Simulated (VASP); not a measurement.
# The cost of calculations on PaCo

The system is a crystal of composition PaCo. A run at the r²SCAN level (2 atoms, 10×10×10 k mesh) needed 28 min in VASP, with 1 MPI rank on an AMD EPYC (Zen 5).

Cell: 2 atoms, space group Pm-3m, edges of 3.310 Å, angles of 90°, 18.13 Å³ per atom. Single points with populations, computed with VASP 6.6.1. Settings: a 10×10×10 k mesh; spin-polarised.
- PBE (plane waves to 600 eV with PAW (Co, Pa)): 2.0 min with 1 MPI rank on an Intel Xeon (Emerald Rapids); no gap, pressure −0.2 GPa, net moment 0.01 μB
- r²SCAN (plane waves to 800 eV with PAW (Co, Pa)): 28 min with 1 MPI rank on an AMD EPYC (Zen 5); no gap, pressure −3.6 GPa, net moment 0.04 μB

No ratio is drawn from the two times, since the runs differ in hardware and settings. The time of r²SCAN includes a first step with PBE, which took 2.3 min.

Each step of the r²SCAN run was launched with `mpirun -np 1 vasp_std > vasp.out`.

Each time is the wall time of a single run on a host shared with other jobs, which makes it rough. Results belong to these settings; their convergence is not shown here.
